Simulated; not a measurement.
# The cost of calculations on Li2V2GeSiO10

The system is a crystal of composition Li2V2GeSiO10. A run at the r²SCAN level (16 atoms, 4×4×5 k mesh) needed 93 s, on 1 thread of an Arm Neoverse V1. Every run below took under five minutes.

Cell: 16 atoms, space group C222, edges of 6.412, 6.412 and 4.667 Å, angles of 90°, 90° and 90.5°, 11.99 Å³ per atom. Single points with forces, stress, populations and field gradients, run with an electronic-structure code. Settings: a 4×4×5 k mesh; no spin polarisation. Each one ran with 1 thread of an Arm Neoverse V1.

| Method | Basis | Gap (eV) | Pressure (GPa) | Largest force (eV/Å) | Wall time | Notes |
| --- | --- | --- | --- | --- | --- | --- |
| PBE | PAW, 420 eV | 1.54 | −2.3 | 1.238 | 60 s | also fields on a grid |
| r²SCAN | PAW, 500 eV | 1.82 | −7.6 | 1.764 | 93 s |  |

No cost ratio is given, since the runs differ in settings. The forces show that the atoms are well away from equilibrium.

The r²SCAN run was launched with `dft run input.yaml --threads 1 --pin off --max-ram 2560MiB --backend cpu --events-out ev --progress --plain --runs-dir out`.

Each time is the wall time of a single run on a shared host, where other jobs can slow it. The times of the program are those of a development build of December 2026. Gaps are read on the k mesh, which can miss the band edges. Results belong to these settings; their convergence is not shown here.
